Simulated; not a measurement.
# C4H6Zn at 2 levels of theory: results, times and hardware

C4H6Zn (SMILES C=CC=[CH][ZnH]) has 11 atoms, and is taken here as neutral and with spin multiplicity 3, which need not be its ground state. A run at the PBE0/def2-TZVPD level (253 basis functions) took 62 s, on 2 threads of an AMD EPYC (Zen 3). Every run below took under five minutes.

Neighbour distances: Zn–C 1.94 Å, C–C 1.34 to 1.46 Å, Zn–H 1.54 Å, C–H 1.09 to 1.10 Å. Single point, run with an electronic-structure code. Settings: def2-TZVPD (253 functions); unrestricted. PBE0 took 62 s on 2 threads of an AMD EPYC (Zen 3). Result: energy −1934.86671 hartree.

Another geometry was used too. Neighbour distances: Zn–C 1.98 Å, C–C 1.33 to 1.45 Å, Zn–H 1.53 Å, C–H 1.08 to 1.10 Å. Single point, run with an electronic-structure code. Settings: def2-SVP (117 functions); unrestricted; no search from other starts. r²SCAN-D4 took 15 s on 2 threads of an AMD EPYC (Zen 3). Result: energy −1934.76672 hartree.

The PBE0/def2-TZVPD run was launched with `dft run input.yaml --threads 2 --pin off --max-ram 4350MiB --events-out events.jsonl --progress --plain --runs-dir runs`.

Each time is the wall time of a single run on a host shared with other jobs, which makes it rough. The times of the program are those of a development build of December 2026. Unless noted, its times include a search for a lower state from other starts. The results hold for the settings shown, and need not be converged.
